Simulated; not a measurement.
# C2HF3S at 2 levels of theory: results, times and hardware

C2HF3S (SMILES C#CS(F)(F)F) has 7 atoms, and is taken here as neutral and with spin multiplicity 1. A run at the r²SCAN-D4/def2-SVP level (93 basis functions) needed 2.3 s, on 1 thread of an Intel Xeon at 2.7 GHz.

Neighbour distances: S–F 1.61 to 1.72 Å, C–S 1.75 Å, C–C 1.20 Å, C–H 1.05 Å. Single points, run with an electronic-structure code. Each one ran with 1 thread of an Intel Xeon at 2.7 GHz.
- r²SCAN-D4 (def2-SVP, 93 functions; no search from other starts): 2.3 s; energy −773.74227 hartree, HOMO–LUMO gap 4.53 eV
- HF (STO-3G, 35 functions): 0.32 s; energy −762.27954 hartree

No ratio is drawn from the two times, since the runs differ in settings.

The r²SCAN-D4/def2-SVP run was launched with `dft run input.yaml --threads 1 --pin off --max-ram 2610MiB --events-out events.jsonl --progress --plain --runs-dir runs`.

Each time is the wall time of a single run on a host shared with other jobs, which makes it rough. The times of the program are those of a development build of December 2026. Unless noted, its times include a search for a lower state from other starts. The results hold for the settings shown, and need not be converged.
